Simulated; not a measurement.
# Ga7Al10As6 at 2 levels of theory: results, times and hardware

The system is an interface cell of composition Ga7Al10As6. A run at the HSE06 level (23 atoms, 4×4×1 k mesh) needed 75 s, on 8 threads of an Intel Xeon Platinum 8375C (Ice Lake), building on an earlier run. Every run below took under five minutes.

Cell: 23 atoms, edges of 3.997, 3.997 and 29.063 Å, angles of 90°. Single points, computed with an electronic-structure code. Settings: plane waves to 420 eV with PAW; no spin polarisation. Each one ran with 8 threads of an Intel Xeon Platinum 8375C (Ice Lake).

| Method | k mesh | Gap (eV) | Wall time | Notes |
| --- | --- | --- | --- | --- |
| PBE | 8×8×1 | none | 7.4 s |  |
| HSE06 | 4×4×1 | none | 75 s | started from an earlier run; also fields on a grid |

No ratio is drawn from the two times, since the runs differ in settings.

The HSE06 run was launched with `dft run input.yaml --threads 8 --pin off --max-ram 23552MiB --backend cpu --events-out ev --progress --plain --runs-dir out`.

Each time is the wall time of a single run on a host shared with other jobs, which makes it rough. The times of the program are those of a development build of December 2026. Results belong to these settings; their convergence is not shown here.
